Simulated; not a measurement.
# CoIn3 at 2 levels of theory: results, times and hardware

The system is a crystal of composition CoIn3. A run at the r²SCAN level (16 atoms, 5×5×5 k mesh) took 31 s, on 6 threads of an Intel Xeon Platinum 8488C (Sapphire Rapids). Every run below took under five minutes.

Cell: 16 atoms, space group P4_2/mnm, edges of 6.834, 6.834 and 7.092 Å, angles of 90°, 20.70 Å³ per atom. Single points with forces and stress, run with an electronic-structure code.
- PBE (plane waves to 420 eV with PAW; 4×4×4 mesh; spin-polarised; also populations): 76 s on 4 threads of an Arm Neoverse V1; no gap, pressure 1.8 GPa, largest force 0.027 eV/Å
- r²SCAN (plane waves to 500 eV with PAW (an earlier set); 5×5×5 mesh; no spin polarisation): 31 s on 6 threads of an Intel Xeon Platinum 8488C (Sapphire Rapids); no gap, pressure −1.1 GPa, largest force 0.135 eV/Å

No ratio is drawn from the two times, since the runs differ in hardware and settings.

The r²SCAN run was launched with `dft run input.yaml --threads 6 --pin off --max-ram 14336MiB --backend cpu --events-out ev --progress --plain --runs-dir out`.

Times are wall-clock times, each measured once on a host shared with other jobs, which makes it rough. The times of the program are those of a development build of December 2026. Some runs may not have reached the lowest state. Results belong to these settings; their convergence is not shown here.
